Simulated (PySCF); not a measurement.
Timings for C5H6F3N: OLYP and PBE0

C5H6F3N (SMILES NC1CC=C1C(F)(F)F) has 15 atoms, and is taken here as neutral and with spin multiplicity 1. A TDDFT calculation at the PBE0/def2-SVPD level (237 basis functions) needed 38 s in PySCF, on 1 thread of an AMD EPYC 7B13 (Zen 3). Every run below took under a minute.

Neighbour distances include: C–F 1.34 to 1.35 Å, C–N 1.43 Å, C–C 1.33 to 1.58 Å, N–H 1.01 Å. TDDFT calculations with polarisability, run with PySCF 2.14.0 (with in-house routines). Settings: density fitting. Hardware for each run: 1 thread of an AMD EPYC 7B13 (Zen 3).

Method  Basis                      Lowest singlet excitation (eV)  HOMO–LUMO gap (eV)  Wall time  Notes
OLYP    IGLO-II (234 functions)    4.07                            4.04                26 s       3 singlets and 5 triplets; continuum solvent, acetonitrile
PBE0    def2-SVPD (237 functions)  5.10                            6.42                38 s       6 singlets and 2 triplets

No cost ratio is given, since the runs differ in settings.

Each time is the wall time of a single run on a shared host, where other jobs can slow it. The results hold for the settings shown, and need not be converged.
